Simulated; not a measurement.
# What PBE and CCSD(T) cost for HfSi4

HfSi4 has 5 atoms, and is taken here as neutral and with spin multiplicity 1. A run at the CCSD(T)/def2-TZVPP level (224 basis functions) finished in 80 s, on 4 threads of an Arm Neoverse V2, building on an earlier run.

Neighbour distances: Hf–Si 2.60 Å, Si–Si 2.36 to 2.65 Å. Single points, run with an electronic-structure code. Settings: no search from other starts; core potential; started from an earlier run. Each run used 4 threads of an Arm Neoverse V2.

| Method | Basis | Energy (hartree) | Correlation energy (hartree) | HOMO–LUMO gap (eV) | Dipole (D) | Wall time | Notes |
| --- | --- | --- | --- | --- | --- | --- | --- |
| PBE-D4 | def2-TZVP (188 functions) | −1205.39429 | – | 0.64 | – | 2.1 s |  |
| r²SCAN-D4 | def2-TZVP (188 functions) | −1205.84372 | – | 0.87 | – | 6.0 s |  |
| PBE0-D4 | def2-TZVP (188 functions) | −1205.43826 | – | 2.13 | 7.00 | 6.0 s | also forces |
| r²SCANh-D4 | def2-TZVP (188 functions) | −1205.81396 | – | 1.43 | – | 6.5 s |  |
| ωB97X-V | def2-TZVP (188 functions) | −1205.65550 | – | 5.76 | – | 10 s |  |
| MP2 | def2-TZVP (188 functions) | −1203.83536 | −0.79109 | – | – | 3.4 s | 20 frozen orbitals |
| RPA@PBE | def2-TZVP (188 functions) | −1204.15432 | −1.17754 | – | – | 5.5 s | 20 frozen orbitals |
| CCSD(T) | def2-TZVPP (224 functions) | −1203.91535 | −0.87012 | – | – | 80 s | 20 frozen orbitals |

No ratio to PBE-D4/def2-TZVP is drawn for the higher levels, because of different settings or a start from an earlier run.

The CCSD(T)/def2-TZVPP run was launched with `dft run in.yaml --threads 4 --pin off --events-out ev --progress --plain --max-ram 4787MiB`.

Each time is the wall time of a single run on a host shared with other jobs, which makes it rough. The program was a development build of December 2026, and later builds may differ in speed. Results belong to these settings; their convergence is not shown here.
